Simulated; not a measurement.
# Timings for CH4F2GaS: HF and r²SCAN

CH4F2GaS has 9 atoms, and is taken here with a charge of +1 and with spin multiplicity 1. A run at the r²SCAN-D4/def2-SVP level (112 basis functions) needed 1.5 s, on 2 threads of an Intel Xeon 6975P-C (Granite Rapids).

Neighbour distances include: Ga–F 1.74 Å, S–F 1.64 Å, C–S 1.81 Å, S–H 1.38 Å. No bond of normal length joins CH4FS and GaF, which come within 2.89 Å. Single points, computed with an electronic-structure code. Hardware for each run: 2 threads of an Intel Xeon 6975P-C (Granite Rapids).
- r²SCAN-D4 (def2-SVP, 112 functions; no search from other starts): 1.5 s; energy −2562.24906 hartree, HOMO–LUMO gap 3.75 eV
- HF (STO-3G, 46 functions): 0.87 s; energy −2529.55699 hartree

No cost ratio is given, since the runs differ in settings.

The r²SCAN-D4/def2-SVP run was launched with `dft run input.yaml --threads 2 --pin off --max-ram 4350MiB --events-out events.jsonl --progress --plain --runs-dir runs`.

Each time is the wall time of a single run on a shared host, where other jobs can slow it. The program was a development build of December 2026, and later builds may differ in speed. Unless noted, its times include a search for a lower state from other starts. Results belong to these settings; their convergence is not shown here.
